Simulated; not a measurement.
# The cost of calculations on C8H14Ga2

C8H14Ga2 has 24 atoms, and is taken here with a charge of +1 and with spin multiplicity 2. A run at the PBE0-D4/def2-TZVP level (428 basis functions) finished in 42 s, on 4 threads of an Arm Neoverse V2.

Neighbour distances: Ga–Ga 2.88 Å, Ga–C 1.98 to 2.13 Å, C–C 1.24 Å, C–H 1.08 to 1.11 Å. Single points, run with an electronic-structure code. Settings: def2-TZVP (428 functions); unrestricted; no search from other starts. Each run used 4 threads of an Arm Neoverse V2.
- BLYP-D4 (started from an earlier run): 21 s; energy −4162.74286 hartree
- PBE-D4 (started from an earlier run): 19 s; energy −4161.71194 hartree
- PBE0-D4: 42 s; energy −4161.80836 hartree

No ratio to PBE-D4 is drawn for PBE0-D4, since the runs differ in settings.

The PBE0-D4 run was launched with `dft run in.yaml --threads 4 --pin off --events-out ev --progress --plain --max-ram 6963MiB`.

Each time is the wall time of a single run on a shared host, where other jobs can slow it. The program was a development build of December 2026, and later builds may differ in speed. The results hold for the settings shown, and need not be converged.
